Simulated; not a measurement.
# Timings for C2H4S2: LDA, CCSD(T) and more

C2H4S2 (SMILES C=C(S)S) has 8 atoms, and is taken here as neutral and with spin multiplicity 1. A run at the CCSD(T)/def2-TZVPP level (202 basis functions) took 69 s, on 2 threads of an Arm Neoverse V1.

Neighbour distances: C–S 1.76 Å, C–C 1.33 Å, S–H 1.34 Å, C–H 1.08 Å. Single points, computed with an electronic-structure code. Each run used 2 threads of an Arm Neoverse V1.

| Method | Basis | Energy (hartree) | Correlation energy (hartree) | HOMO–LUMO gap (eV) | Dipole (D) | Wall time | Notes |
| --- | --- | --- | --- | --- | --- | --- | --- |
| LDA | def2-TZVPP (202 functions) | −871.55556 | – | 4.05 | – | 1.4 s |  |
| BLYP-D4 | def2-TZVPP (202 functions) | −875.00497 | – | 4.07 | – | 2.4 s |  |
| B97M-V | def2-TZVPP (202 functions) | −874.82926 | – | 4.57 | – | 12 s |  |
| r²SCAN-D4 | def2-TZVPP (202 functions) | −874.92843 | – | 4.49 | 1.21 | 6.0 s | also forces |
| HSE06-D4 | def2-TZVPP (202 functions) | −874.64109 | – | 5.34 | – | 3.7 s |  |
| PBE0-D4 | def2-TZVPP (202 functions) | −874.66079 | – | 6.12 | – | 3.4 s |  |
| r²SCAN0-D4 | def2-TZVPP (202 functions) | −874.90940 | – | 6.36 | – | 6.0 s |  |
| B2PLYP | def2-TZVPP (202 functions) | −874.70192 | – | – | – | 6.0 s | 12 frozen orbitals |
| MP2 | def2-QZVPP (374 functions) | −873.90655 | −0.73274 | – | – | 26 s | 12 frozen orbitals |
| RPA@PBE | def2-TZVPP (202 functions) | −874.23707 | −1.13825 | – | – | 5.5 s | 12 frozen orbitals |
| CCSD(T) | def2-TZVPP (202 functions) | −873.90907 | −0.76137 | – | – | 69 s | 12 frozen orbitals |

With matching settings and hardware, B2PLYP/def2-TZVPP took about 4.1 times as long as LDA/def2-TZVPP, RPA@PBE/def2-TZVPP about 3.8 times and CCSD(T)/def2-TZVPP about 48 times. No ratio to LDA/def2-TZVPP is drawn for r²SCAN-D4/def2-TZVPP or MP2/def2-QZVPP, since the runs differ in settings.

The CCSD(T)/def2-TZVPP run was launched with `dft run in.yaml --threads 2 --pin off --events-out ev --progress --plain --max-ram 4352MiB`.

Each time is the wall time of a single run on a host shared with other jobs, which makes it rough. The times of the program are those of a development build of December 2026. Unless noted, its times include a search for a lower state from other starts. The results hold for the settings shown, and need not be converged.
